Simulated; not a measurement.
# C2H6O3 at 12 levels of theory: results, times and hardware

C2H6O3 has 11 atoms, and is taken here as neutral and with spin multiplicity 1. A run at the CCSD(T)/def2-TZVPP level (239 basis functions) needed 1.7 min, on 4 threads of an Intel Xeon Platinum 8259CL (Cascade Lake).

Neighbour distances: C–O 1.34 Å, C–C 1.34 Å, O–H 0.96 to 0.98 Å, C–H 1.08 Å. No bond of normal length joins H2O and C2H4O2, which come within 1.79 Å. The geometry need not be a minimum. Single points, run with an electronic-structure code. Hardware for each run: 4 threads of an Intel Xeon Platinum 8259CL (Cascade Lake).

| Method | Basis | Energy (hartree) | Correlation energy (hartree) | HOMO–LUMO gap (eV) | Wall time | Notes |
| --- | --- | --- | --- | --- | --- | --- |
| LDA | def2-TZVPP (239 functions) | −303.27369 | – | – | 1.1 s |  |
| PBE-D4 | def2-TZVPP (239 functions) | −305.28547 | – | – | 1.6 s |  |
| B97M-V | def2-TZVPP (239 functions) | −305.54864 | – | – | 5.5 s |  |
| r²SCAN-D4 | def2-TZVPP (239 functions) | −305.46297 | – | – | 2.7 s |  |
| HF | STO-3G (31 functions) | −299.73148 | – | – | 0.15 s |  |
| B3LYP-D4 | def2-TZVPP (239 functions) | −305.63529 | – | – | 2.2 s |  |
| PBE0-D4 | def2-TZVPP (239 functions) | −305.28884 | – | 6.53 | 2.5 s |  |
| ωB97M-V | def2-TZVPP (239 functions) | −305.51164 | – | – | 5.5 s |  |
| PBE-QIDH | def2-TZVPP (239 functions) | −305.24035 | – | – | 4.5 s | 5 frozen orbitals |
| MP2 | def2-QZVPP (465 functions) | −305.09807 | −1.14888 | – | 21 s | 5 frozen orbitals |
| RPA@PBE | def2-TZVPP (239 functions) | −305.53571 | −1.65668 | – | 4.2 s | 5 frozen orbitals |
| CCSD(T) | def2-TZVPP (239 functions) | −305.06539 | −1.13034 | – | 1.7 min | 5 frozen orbitals |

At the same numerical settings on the same kind of machine, PBE-QIDH/def2-TZVPP took about 2.8 times as long as PBE-D4/def2-TZVPP, RPA@PBE/def2-TZVPP about 2.6 times and CCSD(T)/def2-TZVPP about 64 times. No ratio to PBE-D4/def2-TZVPP is drawn for MP2/def2-QZVPP, since the runs differ in settings.

The CCSD(T)/def2-TZVPP run was launched with `dft run in.yaml --threads 4 --pin off --events-out ev --progress --plain --max-ram 9574MiB`.

Each time is the wall time of a single run on a host shared with other jobs, which makes it rough. The times of the program are those of a development build of December 2026. Unless noted, its times include a search for a lower state from other starts. Results belong to these settings; their convergence is not shown here.
